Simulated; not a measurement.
# How long does r²SCAN take for C6H5NS?

C6H5NS (SMILES C#CCc1cscn1) has 13 atoms, and is taken here as neutral and with spin multiplicity 1. A run at the r²SCAN-D4/def2-SVP level (141 basis functions) needed 1.1 s, on 4 threads of an Intel Xeon 6975P-C (Granite Rapids). Every run below took under ten seconds.

Neighbour distances: C–S 1.72 to 1.74 Å, C–N 1.28 to 1.36 Å, C–C 1.20 to 1.50 Å, C–H 1.05 to 1.09 Å. Single points, computed with an electronic-structure code. Each one ran with 4 threads of an Intel Xeon 6975P-C (Granite Rapids).
- r²SCAN-D4 (def2-SVP, 141 functions; no search from other starts): 1.1 s; energy −683.97730 hartree
- HF (STO-3G, 49 functions): 0.18 s; energy −674.14595 hartree

No ratio is drawn from the two times, since the runs differ in settings.

The r²SCAN-D4/def2-SVP run was launched with `dft run input.yaml --threads 4 --pin off --max-ram 7830MiB --events-out events.jsonl --progress --plain --runs-dir runs`.

Times are wall-clock times, each measured once on a shared host, where other jobs can slow it. The times of the program are those of a development build of December 2026. Unless noted, its times include a search for a lower state from other starts. Results belong to these settings; their convergence is not shown here.
